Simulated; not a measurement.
# How long does CCSD(T) take for CH3FO2Si?

CH3FO2Si (SMILES O[SiH]1OC1F) has 8 atoms, and is taken here as neutral and with spin multiplicity 1. A run at the CCSD(T)/def2-TZVPP level (208 basis functions) took 2.2 min, on 2 threads of an Arm Neoverse V1. Every run below took under five minutes.

Neighbour distances include: Si–O 1.62 to 1.66 Å, Si–C 1.81 Å, C–F 1.37 Å, C–O 1.44 Å. Single points, computed with an electronic-structure code. Each run used 2 threads of an Arm Neoverse V1.

| Method | Basis | Energy (hartree) | Correlation energy (hartree) | HOMO–LUMO gap (eV) | Dipole (D) | Wall time | Notes |
| --- | --- | --- | --- | --- | --- | --- | --- |
| BLYP-D4 | def2-TZVPP (208 functions) | −579.83430 | – | 5.37 | – | 2.8 s |  |
| revPBE-D4 | def2-TZVPP (208 functions) | −579.72825 | – | 5.42 | – | 2.4 s |  |
| B97M-V | def2-TZVPP (208 functions) | −579.71048 | – | 5.92 | – | 13 s |  |
| r²SCAN-D4 | def2-TZVPP (208 functions) | −579.70854 | – | 5.99 | 1.42 | 6.0 s | also forces |
| HSE06-D4 | def2-TZVPP (208 functions) | −579.42914 | – | 6.88 | – | 3.8 s |  |
| LC-ωPBE | def2-TZVPP (208 functions) | −579.60757 | – | 12.60 | – | 3.1 s |  |
| PBE0-D4 | def2-TZVPP (208 functions) | −579.44841 | – | 7.66 | – | 3.2 s |  |
| B2PLYP | def2-TZVPP (208 functions) | −579.56690 | – | – | – | 6.5 s | 9 frozen orbitals |
| MP2 | def2-QZVPP (388 functions) | −578.98568 | −1.08160 | – | – | 22 s | 9 frozen orbitals |
| RPA@PBE | def2-TZVPP (208 functions) | −579.35801 | −1.54534 | – | – | 6.5 s | 9 frozen orbitals |
| CCSD(T) | def2-TZVPP (208 functions) | −578.93318 | −1.05206 | – | – | 2.2 min | 9 frozen orbitals |

With matching settings and hardware, B2PLYP/def2-TZVPP took about 2.4 times as long as BLYP-D4/def2-TZVPP, RPA@PBE/def2-TZVPP about 2.4 times and CCSD(T)/def2-TZVPP about 47 times. No ratio to BLYP-D4/def2-TZVPP is drawn for r²SCAN-D4/def2-TZVPP or MP2/def2-QZVPP, since the runs differ in settings.

The CCSD(T)/def2-TZVPP run was launched with `dft run in.yaml --threads 2 --pin off --events-out ev --progress --plain --max-ram 4352MiB`.

Times are wall-clock times, each measured once on a shared host, where other jobs can slow it. The program was a development build of December 2026, and later builds may differ in speed. Unless noted, its times include a search for a lower state from other starts. The results hold for the settings shown, and need not be converged.
